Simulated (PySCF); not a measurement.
# Timings for C2H2F3PS: OLYP and PBE0

C2H2F3PS (SMILES FC(F)=C(F)[PH2]=S) has 9 atoms, and is taken here as neutral and with spin multiplicity 1. An NMR calculation at the PBE0/pcSseg-1 level (143 basis functions) needed 13 s in PySCF, on 1 thread of an Arm Neoverse V2. Every run below took under a minute.

Neighbour distances include: P–S 1.92 Å, C–P 1.83 Å, C–F 1.31 to 1.34 Å, C–C 1.33 Å. NMR calculations with field gradients, run with PySCF 2.14.0 (with in-house routines). Settings: density fitting. Each one ran with 1 thread of an Arm Neoverse V2.
- OLYP (IGLO-II, 192 functions; also a triplet excitation): 35 s; mean C shielding 38.5 ppm, mean H shielding 23.72 ppm, HOMO–LUMO gap 4.18 eV
- PBE0 (pcSseg-1, 143 functions): 13 s; mean C shielding 33.0 ppm, mean H shielding 23.99 ppm, HOMO–LUMO gap 6.20 eV

No ratio is drawn from the two times, since the runs differ in settings.

Times are wall-clock times, each measured once on a shared host, where other jobs can slow it. Results belong to these settings; their convergence is not shown here.
